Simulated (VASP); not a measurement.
Timings for Ti2Rh6B: PBEsol and r²SCAN

The system is a crystal of composition Ti2Rh6B. A run at the r²SCAN level (9 atoms, 8×8×8 k mesh) took 17 min in VASP, with 1 MPI rank on an AMD EPYC (Zen 5).

Cell: 9 atoms, space group Fm-3m, edges of 5.546 Å, angles of 60°, 13.40 Å³ per atom. Single points with forces and stress, run with VASP 6.6.1. Settings: no spin polarisation.

Method  Basis                          k mesh  Gap (eV)  Pressure (GPa)  Largest force (eV/Å)  Wall time  Hardware
PBEsol  PAW (B, Rh_pv, Ti_sv), 520 eV  5×5×5   none      −4.4            0.106                 2.1 min    1 MPI rank, AMD EPYC 7R13 (Zen 3)
r²SCAN  PAW (B, Rh_pv, Ti_sv), 550 eV  8×8×8   none      0.1             0.009                 17 min     1 MPI rank, AMD EPYC (Zen 5)

No cost ratio is given, since the runs differ in hardware and settings. The time of r²SCAN includes a first step with PBE, which took 3.8 min.

Each step of the r²SCAN run was launched with:
    mpirun -np 1 vasp_std > vasp.out

Times are wall-clock times, each measured once on a host shared with other jobs, which makes it rough. The results hold for the settings shown, and need not be converged.
